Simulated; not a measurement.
# The cost of calculations on C2H5ClSSi

C2H5ClSSi (SMILES C=C(Cl)[SiH2]S) has 10 atoms, and is taken here as neutral and with spin multiplicity 1. A run at the CCSD(T)/def2-TZVPP level (258 basis functions) finished in 2.4 min, on 4 threads of an AMD EPYC 7R43 (Zen 3).

Neighbour distances include: Si–S 2.13 Å, C–Cl 1.74 Å, Si–C 1.87 Å, C–C 1.33 Å. Single points, run with an electronic-structure code. Each one ran with 4 threads of an AMD EPYC 7R43 (Zen 3).

| Method | Basis | Energy (hartree) | Correlation energy (hartree) | HOMO–LUMO gap (eV) | Dipole (D) | Wall time | Notes |
| --- | --- | --- | --- | --- | --- | --- | --- |
| BLYP-D4 | def2-TZVPP (258 functions) | −1227.15209 | – | 4.43 | – | 2.3 s |  |
| revPBE-D4 | def2-TZVPP (258 functions) | −1226.96752 | – | 4.48 | – | 2.3 s |  |
| B97M-V | def2-TZVPP (258 functions) | −1226.88768 | – | 5.03 | – | 8.0 s |  |
| r²SCAN-D4 | def2-TZVPP (258 functions) | −1227.04929 | – | 4.89 | 2.07 | 5.5 s | also forces |
| CAM-B3LYP-D4 | def2-TZVPP (258 functions) | −1227.16965 | – | 9.06 | – | 4.1 s |  |
| HSE06-D4 | def2-TZVPP (258 functions) | −1226.65083 | – | 5.82 | – | 3.9 s |  |
| PBE0-D4 | def2-TZVPP (258 functions) | −1226.67773 | – | 6.60 | – | 3.8 s |  |
| B2PLYP | def2-TZVPP (258 functions) | −1226.72764 | – | – | – | 5.5 s | 17 frozen orbitals |
| MP2 | def2-QZVPP (474 functions) | −1225.59728 | −0.87571 | – | – | 27 s | 17 frozen orbitals |
| RPA@PBE | def2-TZVPP (258 functions) | −1225.99948 | −1.37723 | – | – | 5.5 s | 17 frozen orbitals |
| CCSD(T) | def2-TZVPP (258 functions) | −1225.59682 | −0.91163 | – | – | 2.4 min | 17 frozen orbitals |

With matching settings and hardware, B2PLYP/def2-TZVPP took about 2.4 times as long as BLYP-D4/def2-TZVPP, RPA@PBE/def2-TZVPP about 2.4 times and CCSD(T)/def2-TZVPP about 63 times. No ratio to BLYP-D4/def2-TZVPP is drawn for r²SCAN-D4/def2-TZVPP or MP2/def2-QZVPP, since the runs differ in settings.

The CCSD(T)/def2-TZVPP run was launched with `dft run in.yaml --threads 4 --pin off --events-out ev --progress --plain --max-ram 10444MiB`.

Times are wall-clock times, each measured once on a host shared with other jobs, which makes it rough. The program was a development build of December 2026, and later builds may differ in speed. Unless noted, its times include a search for a lower state from other starts. Results belong to these settings; their convergence is not shown here.
